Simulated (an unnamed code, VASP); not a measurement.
# What r²SCAN cost for Mg5Se5

The system is a slab of composition Mg5Se5. A relaxation of the atoms at the r²SCAN level (10 atoms, 8×6×1 k mesh) finished in 57 s in the unnamed code, on 4 threads of an AMD EPYC 9R45 (Zen 5).

Starting cell: 10 atoms, edges of 3.870, 5.473 and 21.741 Å, angles of 90°. Relaxation of the atoms, computed with the unnamed code. Further output: fields on a grid. Settings: plane waves to 500 eV with PAW (an earlier set); an 8×6×1 k mesh; no spin polarisation. r²SCAN took 57 s on 4 threads of an AMD EPYC 9R45 (Zen 5). Result: gap 1.39 eV.

Another structure of this composition, at the start: 10 atoms, edges of 3.854, 5.450 and 21.707 Å, angles of 90°. Relaxation of the atoms, computed with VASP 6.6.1. Settings: plane waves to 520 eV with PAW (Mg, Se); an 8×6×1 k mesh; no spin polarisation. PBE result: gap 0.72 eV.

The r²SCAN run was launched with `dft run input.yaml --threads 4 --pin off --max-ram 10240MiB --backend cpu --events-out ev --progress --plain --runs-dir out`.

Times are wall-clock times, each measured once on a host shared with other jobs, which makes it rough. The unnamed code was a development build of December 2026, and later builds may differ in speed. Gaps lie between the cell's highest filled and lowest empty level on the k mesh. The results hold for the settings shown, and need not be converged.
